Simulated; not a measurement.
# Nb2B2SnO: results and run times by method

The system is a crystal of composition Nb2B2SnO. A run at the r²SCAN level (12 atoms, 6×6×6 k mesh) finished in 5.5 min, on 1 thread of an Arm Neoverse V1.

Cell: 12 atoms, space group Cmcm, edges of 5.733, 5.733 and 6.039 Å, angles of 90°, 90° and 65.1°, 15.00 Å³ per atom. Single points with forces, stress, bands on a path, DOS and populations, computed with an electronic-structure code. Settings: a 6×6×6 k mesh; no spin polarisation. Each one ran with 1 thread of an Arm Neoverse V1.

| Method | Basis | Gap (eV) | Pressure (GPa) | Largest force (eV/Å) | Wall time | Notes |
| --- | --- | --- | --- | --- | --- | --- |
| PBE | PAW, 420 eV | none | 0.0 | 0.005 | 3.1 min |  |
| r²SCAN | PAW, 500 eV | none | −1.4 | 0.103 | 5.5 min | also fields on a grid |

No ratio is drawn from the two times, since the runs differ in settings.

The r²SCAN run was launched with `dft run input.yaml --threads 1 --pin off --max-ram 2560MiB --backend cpu --events-out ev --progress --plain --runs-dir out`.

Each time is the wall time of a single run on a host shared with other jobs, which makes it rough. The times of the program are those of a development build of December 2026. The results hold for the settings shown, and need not be converged.
